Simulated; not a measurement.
The cost of calculations on LiScB4H16

The system is a periodic cell of composition LiScB4H16. A run at the r²SCAN level (44 atoms, 5×5×3 k mesh) took 3.4 min, on 1 thread of an Arm Neoverse V1. Every run below took under five minutes.

Cell: 44 atoms, space group Ccc2, edges of 6.117, 6.117 and 11.643 Å, angles of 90°, 90° and 92.2°, 9.89 Å³ per atom. Single points with forces, stress, populations and field gradients, run with an electronic-structure code. Settings: a 5×5×3 k mesh; no spin polarisation. Hardware for each run: 1 thread of an Arm Neoverse V1.

Method  Basis        Gap (eV)  Pressure (GPa)  Largest force (eV/Å)  Wall time
PBE     PAW, 420 eV  4.61      −0.1            0.201                 1.8 min
r²SCAN  PAW, 500 eV  5.00      −1.2            0.190                 3.4 min

No ratio is drawn from the two times, since the runs differ in settings.

The r²SCAN run was launched with:
    dft run input.yaml --threads 1 --pin off --max-ram 2560MiB --backend cpu --events-out ev --progress --plain --runs-dir out

Each time is the wall time of a single run on a host shared with other jobs, which makes it rough. The program was a development build of December 2026, and later builds may differ in speed. Gaps are read on the k mesh, which can miss the band edges. Results belong to these settings; their convergence is not shown here.
